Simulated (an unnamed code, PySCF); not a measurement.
# C5H4ClN at 3 levels of theory: results, times and hardware

C5H4ClN (SMILES N#CCC#CCCl) has 11 atoms, and is taken here as neutral and with spin multiplicity 1. A TDDFT calculation at the PBE0/def2-SVPD level (179 basis functions) finished in PySCF, on 1 thread of an Arm Neoverse V2.

Neighbour distances: C–Cl 1.81 Å, C–N 1.14 Å, C–C 1.20 to 1.45 Å, C–H 1.09 to 1.10 Å. Single points, computed with the unnamed code. Each run used 2 threads of an Intel Xeon at 2.7 GHz.

| Method | Basis | Energy (hartree) | Wall time | Notes |
| --- | --- | --- | --- | --- |
| r²SCAN-D4 | def2-SVP (122 functions) | −707.28604 | 2.7 s | no search from other starts |
| HF | STO-3G (43 functions) | −697.56686 | 0.37 s |  |

No cost ratio is given, since the runs differ in settings.

Another geometry was used too. Neighbour distances: C–Cl 1.80 Å, C–N 1.14 Å, C–C 1.20 to 1.45 Å, C–H 1.09 to 1.10 Å. TDDFT calculation with polarisability, computed with PySCF 2.14.0 (with in-house routines). Settings: def2-SVPD (179 functions); density fitting; PBE0 (6 singlets and 2 triplets). Result: lowest singlet excitation 5.71 eV, HOMO–LUMO gap 7.44 eV.

The r²SCAN-D4/def2-SVP run was launched with `dft run input.yaml --threads 2 --pin off --max-ram 4350MiB --events-out events.jsonl --progress --plain --runs-dir runs`.

Times are wall-clock times, each measured once on a host shared with other jobs, which makes it rough. The times of the unnamed code are those of a development build of December 2026. Unless noted, its times include a search for a lower state from other starts. Results belong to these settings; their convergence is not shown here.
